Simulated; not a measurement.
# What PBE and CCSD(T) cost for Sc3N3

Sc3N3 has 6 atoms, and is taken here as neutral and with spin multiplicity 1. A run at the CCSD(T)/def2-SVP level (135 basis functions) took 32 s, on 4 threads of an Arm Neoverse V2, building on an earlier run. Every run below took under a minute.

Neighbour distances: Sc–Sc 2.83 to 3.60 Å, Sc–N 1.81 to 2.12 Å. Single points, run with an electronic-structure code. Each run used 4 threads of an Arm Neoverse V2.

| Method | Basis | Energy (hartree) | Correlation energy (hartree) | HOMO–LUMO gap (eV) | Dipole (D) | Wall time | Notes |
| --- | --- | --- | --- | --- | --- | --- | --- |
| LDA | def2-TZVP (228 functions) | −2439.48670 | – | 1.37 | – | 2.0 s | no search from other starts; started from an earlier run |
| PBE-D4 | def2-TZVP (228 functions) | −2445.73410 | – | 1.29 | – | 3.5 s | no search from other starts; started from an earlier run |
| r²SCAN-D4 | def2-TZVP (228 functions) | −2446.37029 | – | 1.69 | – | 7.5 s | no search from other starts; started from an earlier run |
| HF | 6-31G* (144 functions) | −2442.48155 | – | – | 8.87 | 9.0 s | density fitting; also forces |
| B3LYP-D4 | def2-TZVP (228 functions) | −2446.58937 | – | 2.39 | – | 6.0 s | no search from other starts; started from an earlier run |
| PBE0-D4 | def2-TZVP (228 functions) | −2445.77571 | – | 2.78 | – | 8.0 s | no search from other starts; started from an earlier run |
| B2PLYP | def2-TZVP (228 functions) | −2445.93684 | – | – | – | 9.0 s | 18 frozen orbitals; no search from other starts; started from an earlier run |
| MP2 | def2-TZVP (228 functions) | −2444.25625 | −1.56191 | – | – | 5.5 s | 18 frozen orbitals; no search from other starts; started from an earlier run |
| RPA@PBE | def2-TZVP (228 functions) | −2444.83205 | −2.29762 | – | – | 9.0 s | 18 frozen orbitals; no search from other starts; started from an earlier run |
| CCSD(T) | def2-SVP (135 functions) | −2443.49030 | −1.28983 | – | – | 32 s | 18 frozen orbitals; no search from other starts; started from an earlier run |

No ratio to PBE-D4/def2-TZVP is drawn for the higher levels, because of different settings or a start from an earlier run.

The CCSD(T)/def2-SVP run was launched with `dft run in.yaml --threads 4 --pin off --events-out ev --progress --plain --max-ram 4787MiB`.

Each time is the wall time of a single run on a shared host, where other jobs can slow it. The times of the program are those of a development build of December 2026. Unless noted, its times include a search for a lower state from other starts. Results belong to these settings; their convergence is not shown here.
